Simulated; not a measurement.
# B2H2IF at 6 levels of theory: results, times and hardware

B2H2IF has 6 atoms, and is taken here as neutral and with spin multiplicity 1. A run at the CCSD(T)/def2-TZVPP level (171 basis functions) needed 67 s, on 2 threads of an Intel Xeon Platinum 8259CL (Cascade Lake). Every run below took under five minutes.

Neighbour distances: B–I 2.20 to 2.78 Å, B–F 1.30 Å, B–B 1.63 Å, B–H 1.19 Å. Single points, run with an electronic-structure code. Settings: def2-TZVPP (171 functions); core potential. Each one ran with 2 threads of an Intel Xeon Platinum 8259CL (Cascade Lake).
- PBE-D4: 2.4 s; energy −448.36923 hartree
- r²SCAN-D4: 4.2 s; energy −448.59992 hartree
- B3LYP-D4: 3.4 s; energy −448.67197 hartree
- PBE0-D4: 3.2 s; energy −448.40585 hartree, HOMO–LUMO gap 6.31 eV
- ωB97M-V: 10 s; energy −448.48732 hartree
- CCSD(T) (7 frozen orbitals): 67 s; energy −447.69820 hartree, correlation energy −0.95824 hartree

At the same numerical settings on the same kind of machine, r²SCAN-D4 took about 1.7 times as long as PBE-D4, ωB97M-V about 4.2 times and CCSD(T) about 28 times.

The CCSD(T) run was launched with `dft run in.yaml --threads 2 --pin off --events-out ev --progress --plain --max-ram 4352MiB`.

Times are wall-clock times, each measured once on a shared host, where other jobs can slow it. The program was a development build of December 2026, and later builds may differ in speed. Unless noted, its times include a search for a lower state from other starts. The results hold for the settings shown, and need not be converged.
